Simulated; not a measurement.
# What PBEsol and r²SCAN cost for ScCuSe2

The system is a crystal of composition ScCuSe2. A relaxation of cell and atoms at the r²SCAN+rVV10 level (8 atoms, 12×12×2 k mesh) took 87 s, on 4 threads of an Arm Neoverse V1.

Starting cell: 8 atoms, space group P6_3/mmc, edges of 3.715, 3.715 and 12.634 Å, angles of 90°, 90° and 120°, 18.87 Å³ per atom. Relaxation of cell and atoms, run with an electronic-structure code. Settings: plane waves to 500 eV with PAW; a 12×12×2 k mesh; no spin polarisation. r²SCAN+rVV10 took 87 s on 4 threads of an Arm Neoverse V1. Result: relaxed volume 19.36 Å³/atom, gap 0.61 eV.

Starting cell: 8 atoms, space group P6_3/mmc, edges of 3.658, 3.658 and 14.375 Å, angles of 90°, 90° and 120°, 20.82 Å³ per atom. Relaxation of cell and atoms, computed with an electronic-structure code. Settings: plane waves to 420 eV with PAW; a 6×6×2 k mesh; no spin polarisation. PBEsol took 22 s on 4 threads of an Arm Neoverse V1. Result: relaxed volume 18.87 Å³/atom, gap 0.39 eV.

The r²SCAN+rVV10 run was launched with `dft run input.yaml --threads 4 --pin off --max-ram 4608MiB --backend cpu --events-out ev --progress --plain --runs-dir out`.

Times are wall-clock times, each measured once on a host shared with other jobs, which makes it rough. The program was a development build of December 2026, and later builds may differ in speed. Gaps are read on the k mesh, which can miss the band edges. Results belong to these settings; their convergence is not shown here.
